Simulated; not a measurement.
# The cost of calculations on NaLi3V4O12

The system is a crystal of composition NaLi3V4O12. A run at the r²SCAN level (20 atoms, 3×3×4 k mesh) took 2.2 min, on 1 thread of an Arm Neoverse V1.

Cell: 20 atoms, space group C2, edges of 6.843, 6.843 and 5.923 Å, angles of 105°, 105° and 82.2°, 12.90 Å³ per atom. Single points with forces, stress, populations and field gradients, computed with an electronic-structure code. Settings: a 3×3×4 k mesh; no spin polarisation. Each one ran with 1 thread of an Arm Neoverse V1.

| Method | Basis | Gap (eV) | Pressure (GPa) | Largest force (eV/Å) | Wall time | Notes |
| --- | --- | --- | --- | --- | --- | --- |
| PBE | PAW, 420 eV | 2.85 | −4.3 | 1.069 | 65 s | also fields on a grid |
| r²SCAN | PAW, 500 eV | 3.16 | −8.3 | 1.541 | 2.2 min |  |

No ratio is drawn from the two times, since the runs differ in settings. The forces show that the atoms are well away from equilibrium.

The r²SCAN run was launched with `dft run input.yaml --threads 1 --pin off --max-ram 2560MiB --backend cpu --events-out ev --progress --plain --runs-dir out`.

Each time is the wall time of a single run on a host shared with other jobs, which makes it rough. The program was a development build of December 2026, and later builds may differ in speed. Gaps are read on the k mesh, which can miss the band edges. Results belong to these settings; their convergence is not shown here.
